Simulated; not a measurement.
# The cost of calculations on CoSi6

CoSi6 has 7 atoms, and is taken here as neutral and with spin multiplicity 4, which need not be its ground state. A run at the CCSD(T)/def2-SVP level (139 basis functions) took 1.9 min, on 4 threads of an Arm Neoverse V1, building on an earlier run. Every run below took under five minutes.

Neighbour distances: Co–Si 2.28 to 2.51 Å, Si–Si 2.42 to 2.63 Å. Single points, run with an electronic-structure code. Settings: unrestricted; no search from other starts. Hardware for each run: 4 threads of an Arm Neoverse V1.

| Method | Basis | Energy (hartree) | Correlation energy (hartree) | Wall time | Notes |
| --- | --- | --- | --- | --- | --- |
| PBE-D4 | def2-TZVP (267 functions) | −3118.73807 | – | 42 s | started from an earlier run |
| revPBE-D4 | def2-TZVP (267 functions) | −3119.40810 | – | 44 s | started from an earlier run |
| r²SCAN-D4 | def2-TZVP (267 functions) | −3119.63599 | – | 93 s | started from an earlier run |
| HF | STO-3G (72 functions) | −3079.97776 | – | 2.6 s |  |
| PBE0-D4 | def2-TZVP (267 functions) | −3118.84888 | – | 2.3 min | started from an earlier run |
| MP2 | def2-TZVP (267 functions) | −3116.16542 | −1.30860 | 47 s | 35 frozen orbitals; started from an earlier run |
| CCSD(T) | def2-SVP (139 functions) | −3115.09216 | −1.02914 | 1.9 min | 35 frozen orbitals; started from an earlier run |

No ratio to PBE-D4/def2-TZVP is drawn for the higher levels, because of different settings or a start from an earlier run. ⟨S²⟩ of the unrestricted determinant reaches 5.14, against 3.75 for a pure spin state. The T1 diagnostic reaches 0.054, so coupled cluster is less dependable here than usual.

The CCSD(T)/def2-SVP run was launched with `dft run in.yaml --threads 4 --pin off --events-out ev --progress --plain --max-ram 4787MiB`.

Times are wall-clock times, each measured once on a shared host, where other jobs can slow it. The program was a development build of December 2026, and later builds may differ in speed. The results hold for the settings shown, and need not be converged.
